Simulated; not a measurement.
# C9H21O3STa at 3 levels of theory: results, times and hardware

C9H21O3STa has 35 atoms, and is taken here with a charge of +1 and with spin multiplicity 2. A run at the PBE0-D4/def2-TZVP level (575 basis functions) finished in 9.5 s, on one NVIDIA H100 GPU and 2 threads of an AMD EPYC 7R13 (Zen 3). Every run below took under a minute.

Neighbour distances include: Ta–S 2.20 Å, Ta–O 1.90 Å, C–O 1.43 Å, C–C 1.53 Å. Single points, run with an electronic-structure code. Settings: def2-TZVP (575 functions); unrestricted; no search from other starts; density fitting; core potential. Each run used one NVIDIA H100 GPU and 2 threads of an AMD EPYC 7R13 (Zen 3).

| Method | Energy (hartree) | Wall time | Notes |
| --- | --- | --- | --- |
| PBE-D4 | −1035.83717 | 9.5 s | started from an earlier run |
| B97M-V | −1036.51830 | 22 s | started from an earlier run |
| PBE0-D4 | −1035.85804 | 9.5 s |  |

No ratio to PBE-D4 is drawn for B97M-V or PBE0-D4, because of different settings or a start from an earlier run.

The PBE0-D4 run was launched with `dft run in.yaml --threads 2 --pin off --events-out ev --progress --plain --max-ram 22528MiB --backend cuda --devices 0, --max-vram 18GiB`.

Times are wall-clock times, each measured once on a shared host, where other jobs can slow it. Other jobs may have used the GPU too. The times of the program are those of a development build of December 2026. Results belong to these settings; their convergence is not shown here.
